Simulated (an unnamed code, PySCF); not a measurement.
C4H7BN2 at 4 levels of theory: results, times and hardware

C4H7BN2 (SMILES C#CC1CNBN1) has 14 atoms, and is taken here as neutral and with spin multiplicity 1. A run at the CCSD(T)/def2-SVP level (133 basis functions) finished in 17 s in the unnamed code, on 4 threads of an Arm Neoverse V1.

Neighbour distances include: C–N 1.46 to 1.47 Å, C–C 1.21 to 1.56 Å, B–N 1.42 Å, N–H 1.01 Å. Single points, computed with the unnamed code. Each run used 4 threads of an Arm Neoverse V1.

Method   Basis                       Energy (hartree)  Correlation energy (hartree)  Wall time  Notes
MP2      def2-TZVPP (315 functions)  −290.38110        −1.14288                      7.2 s      7 frozen orbitals
CCSD(T)  def2-SVP (133 functions)    −289.93991        −1.02445                      17 s       7 frozen orbitals

No ratio is drawn from the two times, since the runs differ in settings.

Another geometry was used too. Neighbour distances include: C–N 1.45 Å, C–C 1.20 to 1.55 Å, B–N 1.40 Å, N–H 1.00 Å. NMR calculation with field gradients, computed with PySCF 2.14.0 (with in-house routines). Settings: pcSseg-1 (154 functions); density fitting; PBE0. Result: mean C shielding 118.0 ppm, mean H shielding 28.37 ppm, HOMO–LUMO gap 7.15 eV.

Neighbour distances include: C–N 1.45 Å, C–C 1.20 to 1.55 Å, B–N 1.40 Å, N–H 1.00 Å. Single point, run with the unnamed code. Settings: def2-SVP (133 functions); no search from other starts. r²SCAN-D4 took 1.6 s on 4 threads of an Arm Neoverse V1. Result: energy −290.59146 hartree.

The CCSD(T)/def2-SVP run was launched with:
    dft run input.yaml --threads 4 --pin off --max-ram 7830MiB --events-out events.jsonl --progress --plain --runs-dir runs

Times are wall-clock times, each measured once on a host shared with other jobs, which makes it rough. The unnamed code was a development build of December 2026, and later builds may differ in speed. Unless noted, its times include a search for a lower state from other starts. The results hold for the settings shown, and need not be converged.
